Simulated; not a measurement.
Timings for Cd36NS35: PBE, HSE06 and more

The system is a supercell of composition Cd36NS35 with a charge of −1 per cell. A run at the HSE06 level (72 atoms, 1×1×1 shifted k mesh) finished in 28 s, on one NVIDIA H100 GPU and 4 threads of an AMD EPYC 7R13 (Zen 3), building on an earlier run. Every run below took under a minute.

Cell: 72 atoms, edges of 12.492, 12.492 and 13.535 Å, angles of 90°, 90° and 120°, 25.40 Å³ per atom. Single points with forces, run with an electronic-structure code. Settings: a 1×1×1 shifted k mesh; no spin polarisation. Hardware for each run: one NVIDIA H100 GPU and 4 threads of an AMD EPYC 7R13 (Zen 3).

Method  Basis                         Gap (eV)  Largest force (eV/Å)  Wall time  Notes
PBE     PAW (an earlier set), 420 eV  2.26      0.026                 2.8 s      started from an earlier run
r²SCAN  PAW (an earlier set), 500 eV  2.61      0.114                 4.0 s
HSE06   PAW (an earlier set), 420 eV  3.25      0.144                 28 s       started from an earlier run; also populations and analysis of states

No ratio to PBE is drawn for r²SCAN or HSE06, since the runs differ in settings. From PBE to HSE06 the gap goes from 2.26 to 3.25 eV.

Each time is the wall time of a single run on a host shared with other jobs, which makes it rough. Other jobs may have used the GPU too. The times of the program are those of a development build of December 2026. Gaps lie between the cell's highest filled and lowest empty level on the k mesh. Results belong to these settings; their convergence is not shown here.
